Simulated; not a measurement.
# The cost of calculations on C4H4ClNS

C4H4ClNS (SMILES Sc1cc[nH]c1Cl) has 11 atoms, and is taken here as neutral and with spin multiplicity 1. A run at the CCSD(T)/def2-SVP level (126 basis functions) needed 43 s, on 2 threads of an Intel Xeon at 2.5 GHz (Skylake/Cascade Lake). Every run below took under a minute.

Neighbour distances include: C–Cl 1.70 Å, C–S 1.76 Å, C–N 1.36 to 1.37 Å, C–C 1.37 to 1.43 Å. Single points, computed with an electronic-structure code. Each one ran with 2 threads of an Intel Xeon at 2.5 GHz (Skylake/Cascade Lake).
- MP2 (def2-TZVPP, 295 functions; 15 frozen orbitals): 33 s; energy −1066.55769 hartree, correlation energy −1.20253 hartree
- CCSD(T) (def2-SVP, 126 functions; 15 frozen orbitals): 43 s; energy −1065.86393 hartree, correlation energy −1.03727 hartree

No cost ratio is given, since the runs differ in settings.

Another geometry was used too. Neighbour distances include: C–Cl 1.71 Å, C–S 1.76 Å, C–N 1.36 Å, C–C 1.37 to 1.41 Å. Single point, computed with an electronic-structure code. Settings: def2-SVP (126 functions); no search from other starts. r²SCAN-D4 took 5.4 s on 2 threads of an Intel Xeon at 2.5 GHz (Skylake/Cascade Lake). Result: energy −1067.36473 hartree, HOMO–LUMO gap 4.88 eV.

The CCSD(T)/def2-SVP run was launched with `dft run input.yaml --threads 2 --pin off --max-ram 5220MiB --events-out events.jsonl --progress --plain --runs-dir runs`.

Times are wall-clock times, each measured once on a host shared with other jobs, which makes it rough. The program was a development build of December 2026, and later builds may differ in speed. Unless noted, its times include a search for a lower state from other starts. Results belong to these settings; their convergence is not shown here.
